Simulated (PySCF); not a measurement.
# C3H6FNSSi2 at 2 levels of theory: results, times and hardware

C3H6FNSSi2 (SMILES Fc1nc([SiH3])c([SiH3])s1) has 14 atoms, and is taken here as neutral and with spin multiplicity 1. A run at the B3LYP/def2-SVP level (154 basis functions) finished in 31 s in PySCF, on 1 thread of an Intel Xeon at 2.5 GHz. Every run below took under five minutes.

Neighbour distances include: C–S 1.74 Å, Si–C 1.88 Å, C–F 1.32 Å, C–N 1.27 to 1.36 Å. NMR calculation with field gradients and fields on a grid, computed with PySCF 2.14.0 (with in-house routines). Settings: pcSseg-1 (187 functions); density fitting; continuum solvent, acetonitrile. mPW1PW91 took 2.2 min on 1 thread of an Intel Xeon at 2.5 GHz. Result: mean C shielding 25.6 ppm, mean H shielding 27.14 ppm, HOMO–LUMO gap 6.02 eV.

The geometry is the same as above. Single point, run with PySCF 2.14.0 (with in-house routines). Settings: def2-SVP (154 functions); density fitting; continuum solvent, acetonitrile. B3LYP took 31 s on 1 thread of an Intel Xeon at 2.5 GHz. Result: energy −1249.21653 hartree, HOMO–LUMO gap 5.67 eV, dipole 2.76 D.

Each time is the wall time of a single run on a host shared with other jobs, which makes it rough. The results hold for the settings shown, and need not be converged.
